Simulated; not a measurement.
# How long does MP2 take for Ta3Te6?

Ta3Te6 has 9 atoms, and is taken here as neutral and with spin multiplicity 4, which need not be its ground state. A run at the MP2/def2-SVP level (252 basis functions) finished in 94 s, on 4 threads of an Arm Neoverse V1, building on an earlier run. Every run below took under five minutes.

Neighbour distances: Ta–Ta 2.88 to 3.07 Å, Ta–Te 2.56 to 2.82 Å. Single points, run with an electronic-structure code. Settings: def2-SVP (252 functions); unrestricted; no search from other starts; core potential; started from an earlier run. Each run used 4 threads of an Arm Neoverse V1.

| Method | Energy (hartree) | Correlation energy (hartree) | Wall time | Notes |
| --- | --- | --- | --- | --- |
| LDA | −1776.97014 | – | 14 s |  |
| PBE-D4 | −1779.64722 | – | 35 s |  |
| r²SCAN-D4 | −1780.26997 | – | 91 s |  |
| PBE0-D4 | −1779.58298 | – | 76 s |  |
| MP2 | −1773.03478 | −1.63750 | 94 s | 24 frozen orbitals |

No ratio to PBE-D4 is drawn for r²SCAN-D4, PBE0-D4 or MP2, because of a start from an earlier run. ⟨S²⟩ of the unrestricted determinant reaches 4.74, against 3.75 for a pure spin state.

The MP2 run was launched with `dft run in.yaml --threads 4 --pin off --events-out ev --progress --plain --max-ram 6963MiB`.

Times are wall-clock times, each measured once on a shared host, where other jobs can slow it. The program was a development build of December 2026, and later builds may differ in speed. Results belong to these settings; their convergence is not shown here.
